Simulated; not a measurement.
# How long does B2PLYP take for C2H3OS?

C2H3OS (SMILES C[O-].[C-]#[S+]) has 7 atoms, and is taken here with a charge of −1 and with spin multiplicity 1. A run at the B2PLYP/cc-pVTZ level (166 basis functions) needed 12 s, on 1 thread of an Intel Xeon at 2.7 GHz.

Neighbour distances: C–S 1.53 Å, C–O 1.33 Å, C–H 1.14 Å. No bond of normal length joins CS and CH3O, which come within 2.62 Å. Single points, computed with an electronic-structure code. Settings: cc-pVTZ (166 functions). Hardware for each run: 1 thread of an Intel Xeon at 2.7 GHz.

| Method | Energy (hartree) | Wall time | Notes |
| --- | --- | --- | --- |
| BLYP-D4 | −551.36982 | 8.4 s |  |
| RPBE-D4 | −551.38417 | 9.9 s |  |
| r²SCAN | −551.27776 | 12 s |  |
| HF | −549.79103 | 2.7 s |  |
| B3LYP | −551.41056 | 6.9 s |  |
| BHLYP-D4 | −551.28661 | 5.7 s |  |
| revPBE0-D4 | −551.25261 | 6.9 s |  |
| B2PLYP | −551.14114 | 12 s | 8 frozen orbitals |

On like hardware and at like settings, B3LYP took about 2.6 times as long as HF. No ratio to HF is drawn for revPBE0-D4 or B2PLYP, because of searches for a lower state or possibly different loads on the hosts.

The B2PLYP run was launched with `dft run in.yaml --threads 1 --pin off --max-ram 2610MiB --events-out events.jsonl --progress --plain --runs-dir runs`.

Times are wall-clock times, each measured once on a host shared with other jobs, which makes it rough. The times of the program are those of a development build of December 2026. Unless noted, its times include a search for a lower state from other starts. The results hold for the settings shown, and need not be converged.
